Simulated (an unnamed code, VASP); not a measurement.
# Al3BSb4: results and run times by method

The system is a crystal of composition Al3BSb4. A run at the HSE06 level (8 atoms, 4×2×2 k mesh) needed 84 s in the unnamed code, on 4 threads of an Arm Neoverse V2.

Cell: 8 atoms, space group Amm2, edges of 4.198, 7.333 and 7.333 Å, angles of 70.3°, 90° and 90°, 26.57 Å³ per atom. Single points with forces, stress and bands on a path, computed with the unnamed code. Settings: no spin polarisation. Each run used 4 threads of an Arm Neoverse V2.
- PBE (plane waves to 420 eV with PAW; 6×4×4 mesh; also fields on a grid): 14 s; no gap, pressure 1.2 GPa, largest force 0.112 eV/Å
- r²SCAN (plane waves to 500 eV with PAW; 6×4×4 mesh): 13 s; gap 0.03 eV, pressure 0.0 GPa, largest force 0.001 eV/Å
- HSE06 (plane waves to 420 eV with PAW; 4×2×2 mesh; also fields on a grid): 84 s; gap 0.41 eV, pressure −0.5 GPa, largest force 0.125 eV/Å

No ratio to PBE is drawn for r²SCAN or HSE06, since the runs differ in settings.

Starting cell: 8 atoms, space group Amm2, edges of 4.223, 7.382 and 7.382 Å, angles of 70.3°, 90° and 90°, 27.09 Å³ per atom. Relaxation of cell and atoms, computed with VASP 6.6.1. Settings: plane waves to 550 eV with PAW (Al, B, Sb); a 6×4×4 k mesh; no spin polarisation; r²SCAN with 1 MPI rank on an Intel Xeon (Emerald Rapids). Result: relaxed volume 26.66 Å³/atom, gap 0.01 eV.

r²SCAN includes a first relaxation with PBE.

The HSE06 run was launched with `dft run input.yaml --threads 4 --pin off --max-ram 6451MiB --backend cpu --events-out ev --progress --plain --runs-dir out`.

Times are wall-clock times, each measured once on a host shared with other jobs, which makes it rough. The times of the unnamed code are those of a development build of December 2026. Gaps are read on the k mesh, which can miss the band edges. The results hold for the settings shown, and need not be converged.
